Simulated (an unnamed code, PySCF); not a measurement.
# Timings for C4H5F: LDA, CCSD(T) and more

C4H5F (SMILES C=C1CC1F) has 10 atoms, and is taken here as neutral and with spin multiplicity 1. A run at the CCSD(T)/def2-TZVPP level (225 basis functions) took 2.0 min in the unnamed code, on 2 threads of an Intel Xeon Platinum 8259CL (Cascade Lake).

Neighbour distances: C–F 1.37 Å, C–C 1.31 to 1.51 Å, C–H 1.08 to 1.09 Å. Single points, run with the unnamed code. Hardware for each run: 2 threads of an Intel Xeon Platinum 8259CL (Cascade Lake).

| Method | Basis | Energy (hartree) | Correlation energy (hartree) | HOMO–LUMO gap (eV) | Dipole (D) | Wall time | Notes |
| --- | --- | --- | --- | --- | --- | --- | --- |
| LDA | def2-TZVPP (225 functions) | −253.21251 | – | 5.08 | – | 2.0 s |  |
| revPBE-D4 | def2-TZVPP (225 functions) | −255.24231 | – | 5.14 | – | 3.3 s |  |
| B97M-V | def2-TZVPP (225 functions) | −255.26650 | – | 5.66 | – | 11 s |  |
| r²SCAN-D4 | def2-TZVPP (225 functions) | −255.16032 | – | 5.59 | 1.62 | 7.0 s | also forces |
| HSE06-D4 | def2-TZVPP (225 functions) | −255.00277 | – | 6.55 | – | 4.4 s |  |
| PBE0-D4 | def2-TZVPP (225 functions) | −255.01642 | – | 7.34 | – | 3.8 s |  |
| r²SCANh-D4 | def2-TZVPP (225 functions) | −255.14797 | – | 6.41 | – | 6.0 s |  |
| B2PLYP | def2-TZVPP (225 functions) | −255.09746 | – | – | – | 9.5 s | 5 frozen orbitals |
| MP2 | def2-QZVPP (435 functions) | −254.80482 | −0.95711 | – | – | 38 s | 5 frozen orbitals |
| RPA@PBE | def2-TZVPP (225 functions) | −255.20801 | −1.42118 | – | – | 10 s | 5 frozen orbitals |
| CCSD(T) | def2-TZVPP (225 functions) | −254.79673 | −0.96003 | – | – | 2.0 min | 5 frozen orbitals |

On like hardware and at like settings, B2PLYP/def2-TZVPP took about 4.7 times as long as LDA/def2-TZVPP, RPA@PBE/def2-TZVPP about 5.0 times and CCSD(T)/def2-TZVPP about 60 times. No ratio to LDA/def2-TZVPP is drawn for r²SCAN-D4/def2-TZVPP or MP2/def2-QZVPP, since the runs differ in settings.

Another geometry was used too. Neighbour distances: C–F 1.37 Å, C–C 1.31 to 1.51 Å, C–H 1.08 Å. NMR calculations, computed with PySCF 2.14.0 (with in-house routines). Settings: density fitting. Each one ran with 1 thread of an Intel Xeon Platinum 8488C (Sapphire Rapids).

| Method | Basis | Mean C shielding (ppm) | Mean H shielding (ppm) | HOMO–LUMO gap (eV) | Notes |
| --- | --- | --- | --- | --- | --- |
| BLYP | pcSseg-1 (110 functions) | 91.1 | 27.64 | 5.26 | continuum solvent, chloroform |
| PBE0 | IGLO-III (225 functions) | 99.4 | 27.78 | 7.33 |  |

The CCSD(T)/def2-TZVPP run was launched with `dft run in.yaml --threads 2 --pin off --events-out ev --progress --plain --max-ram 4352MiB`.

Times are wall-clock times, each measured once on a host shared with other jobs, which makes it rough. The times of the unnamed code are those of a development build of December 2026. Unless noted, its times include a search for a lower state from other starts. The results hold for the settings shown, and need not be converged.
